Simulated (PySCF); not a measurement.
# Timings for C3H3O2: ωB97X and BHandHLYP

C3H3O2 (SMILES O=CCC#[O+]) has 8 atoms, and is taken here with a charge of +1 and with spin multiplicity 1. A run at the BHandHLYP/def2-TZVP level (173 basis functions) needed 6.7 s in PySCF, on 1 thread of an Intel Xeon Platinum 8488C (Sapphire Rapids). Every run below took under ten seconds.

Neighbour distances: C–O 1.12 to 1.18 Å, C–C 1.42 to 1.59 Å, C–H 1.11 Å. Single points, computed with PySCF 2.14.0 (with in-house routines). Settings: def2-TZVP (173 functions); density fitting. Hardware for each run: 1 thread of an Intel Xeon Platinum 8488C (Sapphire Rapids).
- BHandHLYP: 6.7 s; energy −266.18780 hartree, HOMO–LUMO gap 8.37 eV
- ωB97X-D3(BJ): 7.7 s; energy −266.40712 hartree, HOMO–LUMO gap 10.42 eV

Times are wall-clock times, each measured once on a host shared with other jobs, which makes it rough. The results hold for the settings shown, and need not be converged.
